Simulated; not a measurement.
# GaSi2NH8O2 at 2 levels of theory: results, times and hardware

GaSi2NH8O2 has 14 atoms, and is taken here as neutral and with spin multiplicity 3, which need not be its ground state. A run at the PBE0/def2-SVPD level (216 basis functions) finished in 65 s, on 2 threads of an Arm Neoverse V1. Every run below took under five minutes.

Neighbour distances include: Ga–O 2.18 Å, Ga–N 1.89 Å, Si–O 1.64 to 1.72 Å, Si–N 1.71 Å. Single point, run with an electronic-structure code. Settings: def2-SVPD (216 functions); unrestricted. PBE0 took 65 s on 2 threads of an Arm Neoverse V1. Result: energy −2712.51766 hartree.

Another geometry was used too. Neighbour distances include: Ga–O 2.09 Å, Ga–N 1.88 Å, Si–O 1.58 to 1.69 Å, Si–N 1.71 Å. Single point, run with an electronic-structure code. Settings: def2-SVP (150 functions); unrestricted; no search from other starts. r²SCAN-D4 took 11 s on 2 threads of an Arm Neoverse V1. Result: energy −2713.07509 hartree.

The PBE0/def2-SVPD run was launched with `dft run input.yaml --threads 2 --pin off --max-ram 6090MiB --events-out events.jsonl --progress --plain --runs-dir runs`.

Times are wall-clock times, each measured once on a shared host, where other jobs can slow it. The program was a development build of December 2026, and later builds may differ in speed. Unless noted, its times include a search for a lower state from other starts. The results hold for the settings shown, and need not be converged.
